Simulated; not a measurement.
What r²SCAN and CCSD(T) cost for CH3OSe

CH3OSe (SMILES C[Se][O]) has 6 atoms, and is taken here as neutral and with spin multiplicity 2. A run at the CCSD(T)/def2-SVP level (75 basis functions) took 17 s, on 1 thread of an Arm Neoverse V2. Every run below took under a minute.

Neighbour distances: Se–O 1.67 Å, C–Se 1.97 Å, C–H 1.10 Å. Single points, run with an electronic-structure code. Settings: unrestricted. Each one ran with 1 thread of an Arm Neoverse V2.

Method   Basis                       Energy (hartree)  Correlation energy (hartree)  Dipole (D)  Wall time  Notes
PBE0     def2-TZVPD (161 functions)  −2516.27414       –                             3.35        10 s       also forces
MP2      def2-TZVPP (152 functions)  −2514.97417       −0.65779                      –           8.1 s      11 frozen orbitals
CCSD(T)  def2-SVP (75 functions)     −2514.45654       −0.58922                      –           17 s       11 frozen orbitals

No ratio to PBE0/def2-TZVPD is drawn for MP2/def2-TZVPP or CCSD(T)/def2-SVP, since the runs differ in settings.

Another geometry was used too. Neighbour distances: Se–O 1.61 Å, C–Se 1.97 Å, C–H 1.08 to 1.09 Å. Single point, computed with an electronic-structure code. Settings: def2-SVP (75 functions); unrestricted; no search from other starts. r²SCAN-D4 took 3.6 s on 1 thread of an Arm Neoverse V2. Result: energy −2516.17695 hartree.

The CCSD(T)/def2-SVP run was launched with:
    dft run input.yaml --threads 1 --pin off --max-ram 2610MiB --events-out events.jsonl --progress --plain --runs-dir runs

Times are wall-clock times, each measured once on a shared host, where other jobs can slow it. The program was a development build of December 2026, and later builds may differ in speed. Unless noted, its times include a search for a lower state from other starts. The results hold for the settings shown, and need not be converged.
